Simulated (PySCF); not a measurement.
# How long does PBE0 take for C5H9NS?

C5H9NS (SMILES C=CCN(C)C=S) has 16 atoms, and is taken here as neutral and with spin multiplicity 1. A TDDFT calculation at the PBE0/def2-SVPD level (219 basis functions) took 75 s in PySCF, on 1 thread of an AMD EPYC.

Neighbour distances: C–S 1.64 Å, C–N 1.33 to 1.45 Å, C–C 1.32 to 1.50 Å, C–H 1.08 to 1.10 Å. TDDFT calculation with polarisability, computed with PySCF 2.14.0 (with in-house routines). Settings: 6-31G* (120 functions); density fitting; continuum solvent, chloroform. CAM-B3LYP (1 singlet and 2 triplets; Tamm–Dancoff) took 23 s on 1 thread of an Arm Neoverse N1. Result: lowest singlet excitation 3.83 eV, HOMO–LUMO gap 7.94 eV.

Another geometry was used too. Neighbour distances: C–S 1.64 Å, C–N 1.34 to 1.45 Å, C–C 1.33 to 1.50 Å, C–H 1.09 to 1.10 Å. TDDFT calculation with polarisability, computed with PySCF 2.14.0 (with in-house routines). Settings: def2-SVPD (219 functions); density fitting; continuum solvent, water. PBE0 (6 singlets) took 75 s on 1 thread of an AMD EPYC. Result: lowest singlet excitation 3.76 eV, HOMO–LUMO gap 5.43 eV.

Times are wall-clock times, each measured once on a shared host, where other jobs can slow it. The results hold for the settings shown, and need not be converged.
